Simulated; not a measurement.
# The cost of calculations on C2H4FNO

C2H4FNO (SMILES FC1NCO1) has 9 atoms, and is taken here as neutral and with spin multiplicity 1. A run at the CCSD(T)/def2-TZVPP level (211 basis functions) finished in 2.9 min, on 2 threads of an Arm Neoverse V1. Every run below took under five minutes.

Neighbour distances include: C–F 1.36 Å, C–O 1.40 to 1.43 Å, C–N 1.43 to 1.46 Å, N–H 1.01 Å. Single points, run with an electronic-structure code. Each run used 2 threads of an Arm Neoverse V1.

| Method | Basis | Energy (hartree) | Correlation energy (hartree) | HOMO–LUMO gap (eV) | Dipole (D) | Wall time | Notes |
| --- | --- | --- | --- | --- | --- | --- | --- |
| BLYP-D4 | def2-TZVPP (211 functions) | −308.46596 | – | 6.13 | – | 2.7 s |  |
| revPBE-D4 | def2-TZVPP (211 functions) | −308.45032 | – | 6.25 | – | 2.8 s |  |
| B97M-V | def2-TZVPP (211 functions) | −308.45725 | – | 6.93 | – | 13 s |  |
| r²SCAN-D4 | def2-TZVPP (211 functions) | −308.37282 | – | 7.26 | 3.23 | 7.5 s | also forces |
| CAM-B3LYP-D4 | def2-TZVPP (211 functions) | −308.42018 | – | 10.81 | – | 4.4 s |  |
| HSE06-D4 | def2-TZVPP (211 functions) | −308.18892 | – | 7.81 | – | 4.0 s |  |
| PBE0-D4 | def2-TZVPP (211 functions) | −308.20351 | – | 8.59 | – | 3.9 s |  |
| B2PLYP | def2-TZVPP (211 functions) | −308.31145 | – | – | – | 7.0 s | 5 frozen orbitals |
| MP2 | def2-QZVPP (405 functions) | −308.00775 | −1.09153 | – | – | 31 s | 5 frozen orbitals |
| RPA@PBE | def2-TZVPP (211 functions) | −308.41533 | −1.57194 | – | – | 7.5 s | 5 frozen orbitals |
| CCSD(T) | def2-TZVPP (211 functions) | −307.97466 | −1.07222 | – | – | 2.9 min | 5 frozen orbitals |

With matching settings and hardware, B2PLYP/def2-TZVPP took about 2.6 times as long as BLYP-D4/def2-TZVPP, RPA@PBE/def2-TZVPP about 2.8 times and CCSD(T)/def2-TZVPP about 64 times. No ratio to BLYP-D4/def2-TZVPP is drawn for r²SCAN-D4/def2-TZVPP or MP2/def2-QZVPP, since the runs differ in settings.

The CCSD(T)/def2-TZVPP run was launched with `dft run in.yaml --threads 2 --pin off --events-out ev --progress --plain --max-ram 4352MiB`.

Times are wall-clock times, each measured once on a host shared with other jobs, which makes it rough. The times of the program are those of a development build of December 2026. Unless noted, its times include a search for a lower state from other starts. Results belong to these settings; their convergence is not shown here.
